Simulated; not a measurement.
# CH6LiSi2 at 2 levels of theory: results, times and hardware

CH6LiSi2 (SMILES [Li][SiH2]C[SiH2+]) has 10 atoms, and is taken here with a charge of +1 and with spin multiplicity 1. A run at the r²SCAN-D4/def2-SVP level (89 basis functions) took 1.8 s, on 2 threads of an Arm Neoverse V1. Every run below took under ten seconds.

Neighbour distances: Si–C 1.83 to 2.05 Å, Li–Si 2.55 Å, Si–H 1.46 to 1.49 Å, C–H 1.09 Å. Single points, run with an electronic-structure code. Each run used 2 threads of an Arm Neoverse V1.
- r²SCAN-D4 (def2-SVP, 89 functions; no search from other starts): 1.8 s; energy −627.64164 hartree
- HF (STO-3G, 34 functions): 0.14 s; energy −619.26461 hartree

No cost ratio is given, since the runs differ in settings.

The r²SCAN-D4/def2-SVP run was launched with `dft run input.yaml --threads 2 --pin off --max-ram 4350MiB --events-out events.jsonl --progress --plain --runs-dir runs`.

Each time is the wall time of a single run on a shared host, where other jobs can slow it. The times of the program are those of a development build of December 2026. Unless noted, its times include a search for a lower state from other starts. Results belong to these settings; their convergence is not shown here.
